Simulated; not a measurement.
# How long does r²SCAN take for Si2HOClF2?

Si2HOClF2 (SMILES O=[Si](F)[SiH](F)Cl) has 7 atoms, and is taken here as neutral and with spin multiplicity 1. A run at the r²SCAN-D4/def2-SVP level (101 basis functions) finished in 1.7 s, on 1 thread of an Intel Xeon 6975P-C (Granite Rapids). Every run below took under ten seconds.

Neighbour distances include: Si–Cl 2.00 Å, Si–Si 2.28 Å, Si–F 1.61 Å, Si–O 1.50 Å. Single points, computed with an electronic-structure code. Each one ran with 1 thread of an Intel Xeon 6975P-C (Granite Rapids).

| Method | Basis | Energy (hartree) | HOMO–LUMO gap (eV) | Wall time | Notes |
| --- | --- | --- | --- | --- | --- |
| r²SCAN-D4 | def2-SVP (101 functions) | −1314.11127 | 4.32 | 1.7 s | no search from other starts |
| HF | STO-3G (43 functions) | −1296.31259 | – | 0.24 s |  |

No cost ratio is given, since the runs differ in settings.

The r²SCAN-D4/def2-SVP run was launched with `dft run input.yaml --threads 1 --pin off --max-ram 2610MiB --events-out events.jsonl --progress --plain --runs-dir runs`.

Times are wall-clock times, each measured once on a host shared with other jobs, which makes it rough. The times of the program are those of a development build of December 2026. Unless noted, its times include a search for a lower state from other starts. Results belong to these settings; their convergence is not shown here.
